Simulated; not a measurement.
CH6F2Si2 at 3 levels of theory: results, times and hardware

CH6F2Si2 (SMILES FC[SiH](F)[SiH3]) has 11 atoms, and is taken here as neutral and with spin multiplicity 3, which need not be its ground state. A run at the PBE-QIDH/x2c-TZVPPall level (261 basis functions) needed 11 s, on 4 threads of an Intel Xeon at 2.8 GHz. Every run below took under a minute.

Neighbour distances include: Si–Si 2.34 Å, Si–F 1.61 Å, Si–C 1.89 Å, C–F 1.39 Å. Single points, run with an electronic-structure code. Settings: x2c-TZVPPall (261 functions); unrestricted. Each run used 4 threads of an Intel Xeon at 2.8 GHz.

Method      Energy (hartree)  Dipole (D)  Wall time  Notes
PBE-D3(BJ)  −821.23862        0.78        12 s       also forces
PBE-QIDH    −821.05512        –           11 s       13 frozen orbitals; density fitting

No ratio is drawn from the two times, since the runs differ in settings.

Another geometry was used too. Neighbour distances include: Si–Si 2.38 Å, Si–F 1.46 Å, Si–C 2.29 Å, C–F 1.41 Å. The geometry need not be a minimum. Single point with forces, computed with an electronic-structure code. Settings: def2-mTZVPP (151 functions); restricted open-shell. CAM-B3LYP-D4 took 37 s on 4 threads of an Intel Xeon at 2.8 GHz. Result: energy −820.12392 hartree, dipole 2.90 D.

The PBE-QIDH/x2c-TZVPPall run was launched with:
    dft run in.yaml --threads 4 --pin off --events-out ev --progress --plain --max-ram 10444MiB

Times are wall-clock times, each measured once on a shared host, where other jobs can slow it. The program was a development build of December 2026, and later builds may differ in speed. Unless noted, its times include a search for a lower state from other starts. The results hold for the settings shown, and need not be converged.
